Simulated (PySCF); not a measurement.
# How long does PBE0 take for C8H8?

C8H8 (SMILES CC1c2ccccc21) has 16 atoms, and is taken here as neutral and with spin multiplicity 1. An NMR calculation at the PBE0/pcSseg-1 level (176 basis functions) finished in 18 s in PySCF, on 1 thread of an AMD EPYC 7R43 (Zen 3).

Neighbour distances: C–C 1.36 to 1.51 Å, C–H 1.08 to 1.09 Å. NMR calculations, computed with PySCF 2.14.0 (with in-house routines). Settings: pcSseg-1 (176 functions); density fitting. Each one ran with 1 thread of an AMD EPYC 7R43 (Zen 3).
- PBE0 (also field gradients): 18 s; mean C shielding 81.3 ppm, mean H shielding 26.88 ppm, HOMO–LUMO gap 6.52 eV
- WP04 (also field gradients): 18 s; mean C shielding 69.4 ppm, mean H shielding 27.36 ppm, HOMO–LUMO gap 5.58 eV
- mPW1PW91 (continuum solvent, water): 17 s; mean C shielding 80.2 ppm, mean H shielding 26.78 ppm, HOMO–LUMO gap 6.53 eV

No ratio to PBE0 is drawn for WP04 or mPW1PW91, since the runs differ in settings.

Times are wall-clock times, each measured once on a shared host, where other jobs can slow it. Results belong to these settings; their convergence is not shown here.
